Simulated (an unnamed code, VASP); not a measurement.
# What r²SCAN cost for SrCaF4

The system is a crystal of composition SrCaF4. A relaxation of cell and atoms at the r²SCAN+rVV10 level (6 atoms, 6×6×6 k mesh) needed 86 min in VASP, with 1 MPI rank on an Intel Xeon.

Starting cell: 6 atoms, space group I-4, edges of 5.030 Å, angles of 106.3°, 106.3° and 115.9°, 16.17 Å³ per atom. Relaxation of cell and atoms, computed with VASP 6.6.1. Settings: plane waves to 600 eV with PAW (Ca_sv, F, Sr_sv); a 6×6×6 k mesh; no spin polarisation. r²SCAN+rVV10 took 86 min with 1 MPI rank on an Intel Xeon. Result: relaxed volume 15.01 Å³/atom, gap 6.50 eV.

The time of r²SCAN+rVV10 includes a first step with PBE, which took 73 s.

Starting cell: 6 atoms, space group P1, edges of 5.000, 5.061 and 4.964 Å, angles of 105.6°, 105.1° and 116.7°, 16.13 Å³ per atom. Relaxation of cell and atoms, run with the unnamed code. Settings: plane waves to 420 eV with PAW; a 4×4×4 k mesh; no spin polarisation; PBEsol. Result: relaxed volume 19.80 Å³/atom, gap 6.36 eV.

Each step of the r²SCAN+rVV10 run was launched with `mpirun -np 1 vasp_std > vasp.out`.

Each time is the wall time of a single run on a host shared with other jobs, which makes it rough. The unnamed code was a development build of December 2026. Gaps are read on the k mesh, which can miss the band edges. The results hold for the settings shown, and need not be converged.
